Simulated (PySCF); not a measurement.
# Timings for C5H7S2Y: HF and CAM-B3LYP

C5H7S2Y has 15 atoms, and is taken here as neutral and with spin multiplicity 1. A run at the CAM-B3LYP level (172 basis functions) needed 14 s in PySCF, on 4 threads of an Arm Neoverse V2, building on an earlier run. Every run below took under a minute.

Neighbour distances include: Y–S 2.56 Å, Y–C 2.60 to 2.61 Å, C–C 1.41 to 1.42 Å, S–H 1.36 Å. Single points with forces, computed with PySCF 2.14.0. Settings: Y def2-SVP with ECP28, C def2-SVP, H def2-SVP, S def2-SVP (172 functions); density fitting; started from an earlier run. Each one ran with 4 threads of an Arm Neoverse V2.

| Method | Energy (hartree) | HOMO–LUMO gap (eV) | Dipole (D) | Wall time |
| --- | --- | --- | --- | --- |
| HF | −1026.12349 | 10.16 | 2.13 | 5.4 s |
| CAM-B3LYP | −1029.06651 | 7.24 | 1.74 | 14 s |

No ratio is drawn from the two times, because of a start from an earlier run.

The CAM-B3LYP run was launched with `OMP_NUM_THREADS=4 python run.py`.

Times are wall-clock times, each measured once on a host shared with other jobs, which makes it rough. Results belong to these settings; their convergence is not shown here.
